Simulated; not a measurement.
# How long does CCSD(T) take for BiTe2?

BiTe2 has 3 atoms, and is taken here as neutral and with spin multiplicity 2. A run at the CCSD(T)/def2-SVP level (78 basis functions) finished in 6.0 s, on 4 threads of an Arm Neoverse V1, building on an earlier run. Every run below took under a minute.

Neighbour distances: Bi–Te 2.87 Å, Te–Te 2.83 Å. Single points, computed with an electronic-structure code. Settings: unrestricted; no search from other starts; core potential; started from an earlier run. Each one ran with 4 threads of an Arm Neoverse V1.

| Method | Basis | Energy (hartree) | Correlation energy (hartree) | Dipole (D) | Wall time | Notes |
| --- | --- | --- | --- | --- | --- | --- |
| BLYP-D4 | def2-TZVP (150 functions) | −750.65545 | – | – | 2.6 s |  |
| PBE-D4 | def2-TZVP (150 functions) | −750.79806 | – | 2.06 | 2.8 s | also forces |
| B97M-V | def2-TZVP (150 functions) | −750.73301 | – | – | 11 s |  |
| r²SCAN-D4 | def2-TZVP (150 functions) | −751.08212 | – | – | 8.0 s |  |
| B3LYP-D4 | def2-TZVP (150 functions) | −751.02749 | – | – | 4.0 s |  |
| PBE0-D4 | def2-TZVP (150 functions) | −750.80047 | – | – | 4.3 s |  |
| r²SCANh-D4 | def2-TZVP (150 functions) | −751.03576 | – | – | 8.0 s |  |
| PBE-QIDH | def2-TZVP (150 functions) | −750.24064 | – | – | 9.0 s | 12 frozen orbitals |
| MP2 | def2-TZVP (150 functions) | −748.97532 | −1.32558 | – | 4.7 s | 12 frozen orbitals |
| RPA@PBE | def2-TZVP (150 functions) | −749.25204 | −1.64850 | – | 6.5 s | 12 frozen orbitals |
| CCSD(T) | def2-SVP (78 functions) | −747.97893 | −0.35813 | – | 6.0 s | 12 frozen orbitals |

No ratio to PBE-D4/def2-TZVP is drawn for the higher levels, since the runs differ in settings.

The CCSD(T)/def2-SVP run was launched with `dft run in.yaml --threads 4 --pin off --events-out ev --progress --plain --max-ram 3916MiB`.

Each time is the wall time of a single run on a host shared with other jobs, which makes it rough. The times of the program are those of a development build of December 2026. The results hold for the settings shown, and need not be converged.
